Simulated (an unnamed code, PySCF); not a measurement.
# Timings for C2O: PBE, CCSD(T) and more

C2O (SMILES [C]=C=O) has 3 atoms, and is taken here as neutral and with spin multiplicity 3, which need not be its ground state. A run at the CCSD(T)/ma-def2-TZVP level (105 basis functions) took 2.9 min in PySCF, on 1 thread of an Arm Neoverse V1.

Neighbour distances at the start: C–O 1.16 Å, C–C 1.36 Å. Geometry optimisations, run with the unnamed code. Settings: unrestricted.

| Method | Basis | Energy (hartree) | Correlation energy (hartree) | Dipole (D) | Hardware | Notes |
| --- | --- | --- | --- | --- | --- | --- |
| PBE-D4 | def2-TZVPP (93 functions) | −151.15339 | – | 1.42 | 2 threads, Arm Neoverse N1 |  |
| r²SCAN-D4 | def2-TZVPP (93 functions) | −151.24441 | – | 1.49 | 2 threads, Arm Neoverse N1 |  |
| B3LYP-D4 | def2-TZVPP (93 functions) | −151.32500 | – | 1.37 | 2 threads, Arm Neoverse N1 |  |
| B2PLYP | def2-TZVPP (93 functions) | −151.20959 | – | – | 2 threads, Arm Neoverse N1 | 3 frozen orbitals |
| MP2 | def2-TZVPP (93 functions) | −150.98178 | −0.45724 | – | 1 thread, Intel Xeon Platinum 8375C (Ice Lake) | 3 frozen orbitals |
| CCSD(T) | cc-pV(T+d)Z | −151.01733 | −0.49974 | – | 4 threads, Intel Xeon Platinum 8259CL (Cascade Lake) | 3 frozen orbitals |

No ratio to PBE-D4/def2-TZVPP is drawn for the higher levels, because of different hardware or settings or possibly different numbers of steps.

Neighbour distances: C–O 1.16 Å, C–C 1.36 Å. Single points, run with PySCF 2.14.0 (with in-house routines). Settings: ma-def2-TZVP (105 functions); unrestricted. Hardware for each run: 1 thread of an Arm Neoverse V1.

| Method | Energy (hartree) | Correlation energy (hartree) | Dipole (D) | Wall time | Notes |
| --- | --- | --- | --- | --- | --- |
| BLYP-D3(BJ) | −151.30567 | – | 1.43 | 2.7 s | density fitting |
| r²SCAN-D3(BJ) | −151.24480 | – | 1.48 | 5.7 s | density fitting |
| HF | −150.52494 | – | 1.36 | 0.66 s | density fitting |
| PBE0-D3(BJ) | −151.14834 | – | 1.37 | 1.9 s | density fitting |
| MP2 | −150.98247 | −0.45744 | – | 3.2 s | 3 frozen orbitals |
| CCSD(T) | −151.02221 | −0.49718 | – | 2.9 min | 3 frozen orbitals |

At the same numerical settings on the same kind of machine, CCSD(T) took about 53 times as long as MP2. MP2 gives 92 % of the correlation energy of CCSD(T).

The CCSD(T)/cc-pV(T+d)Z run was launched with `dft run input.yaml --threads 4 --pin off --max-ram 10240MiB --backend cpu --events-out ev --progress --plain --runs-dir out`.

Times are wall-clock times, each measured once on a shared host, where other jobs can slow it. The unnamed code was a development build of December 2026. Results belong to these settings; their convergence is not shown here.
